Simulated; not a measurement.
# What PBE and PBE0 cost for Mn2Cu2

Mn2Cu2 has 4 atoms, and is taken here with a charge of −1 and with spin multiplicity 8, which need not be its ground state. A run at the PBE0-D4/def2-TZVPD level (192 basis functions) finished in 35 s, on 4 threads of an Intel Xeon at 2.5 GHz. Every run below took under a minute.

Neighbour distances: Mn–Cu 2.43 Å, Mn–Mn 2.51 Å. Single points, computed with an electronic-structure code. Settings: def2-TZVPD (192 functions); unrestricted; no search from other starts. Hardware for each run: 4 threads of an Intel Xeon at 2.5 GHz.
- PBE-D4 (started from an earlier run): 13 s; energy −5582.17055 hartree
- r²SCAN-D4 (started from an earlier run): 34 s; energy −5583.03063 hartree
- PBE0-D4: 35 s; energy −5582.15294 hartree

No ratio to PBE-D4 is drawn for r²SCAN-D4 or PBE0-D4, because of different settings or a start from an earlier run. The highest filled level lies above zero in at least one run, where the extra charge is then held only by the finite basis. ⟨S²⟩ of the unrestricted determinant reaches 17.82, against 15.75 for a pure spin state.

The PBE0-D4 run was launched with `dft run in.yaml --threads 4 --pin off --events-out ev --progress --plain --max-ram 4787MiB`.

Times are wall-clock times, each measured once on a shared host, where other jobs can slow it. The times of the program are those of a development build of December 2026. The results hold for the settings shown, and need not be converged.
